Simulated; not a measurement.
# Timings for AlSiH7O: PBE, CCSD(T) and more

AlSiH7O has 10 atoms, and is taken here as neutral and with spin multiplicity 1. A run at the CCSD(T)/def2-TZVPP level (213 basis functions) took 53 s, on 2 threads of an Arm Neoverse V1.

Neighbour distances: Al–O 1.70 Å, Si–H 1.48 to 1.51 Å, Al–H 1.58 to 1.59 Å, O–H 0.96 Å. No bond of normal length joins AlH3O and SiH4, which come within 2.09 Å. Single points, computed with an electronic-structure code. Each one ran with 2 threads of an Arm Neoverse V1.

| Method | Basis | Energy (hartree) | Correlation energy (hartree) | HOMO–LUMO gap (eV) | Wall time | Notes |
| --- | --- | --- | --- | --- | --- | --- |
| BLYP-D4 | def2-TZVPP (213 functions) | −611.41438 | – | – | 2.2 s |  |
| PBE-D4 | def2-TZVPP (213 functions) | −611.04356 | – | – | 2.2 s |  |
| B97M-V | def2-TZVPP (213 functions) | −611.27672 | – | – | 11 s |  |
| r²SCAN-D4 | def2-TZVPP (213 functions) | −611.33187 | – | – | 4.2 s |  |
| B3LYP-D4 | def2-TZVPP (213 functions) | −611.49454 | – | – | 2.9 s |  |
| PBE0-D4 | def2-TZVPP (213 functions) | −611.10257 | – | 7.63 | 3.2 s |  |
| ωB97M-V | def2-TZVPP (213 functions) | −611.34236 | – | – | 10 s |  |
| PBE-QIDH | def2-TZVPP (213 functions) | −610.91886 | – | – | 5.5 s | 11 frozen orbitals |
| MP2 | def2-QZVPP (407 functions) | −610.40841 | −0.51789 | – | 19 s | 11 frozen orbitals |
| RPA@PBE | def2-TZVPP (213 functions) | −610.69900 | −0.87699 | – | 4.9 s | 11 frozen orbitals |
| CCSD(T) | def2-TZVPP (213 functions) | −610.41272 | −0.54309 | – | 53 s | 11 frozen orbitals |

At the same numerical settings on the same kind of machine, PBE-QIDH/def2-TZVPP took about 2.5 times as long as PBE-D4/def2-TZVPP, RPA@PBE/def2-TZVPP about 2.2 times and CCSD(T)/def2-TZVPP about 24 times. No ratio to PBE-D4/def2-TZVPP is drawn for MP2/def2-QZVPP, since the runs differ in settings.

The CCSD(T)/def2-TZVPP run was launched with `dft run in.yaml --threads 2 --pin off --events-out ev --progress --plain --max-ram 4352MiB`.

Each time is the wall time of a single run on a shared host, where other jobs can slow it. The program was a development build of December 2026, and later builds may differ in speed. Unless noted, its times include a search for a lower state from other starts. The results hold for the settings shown, and need not be converged.
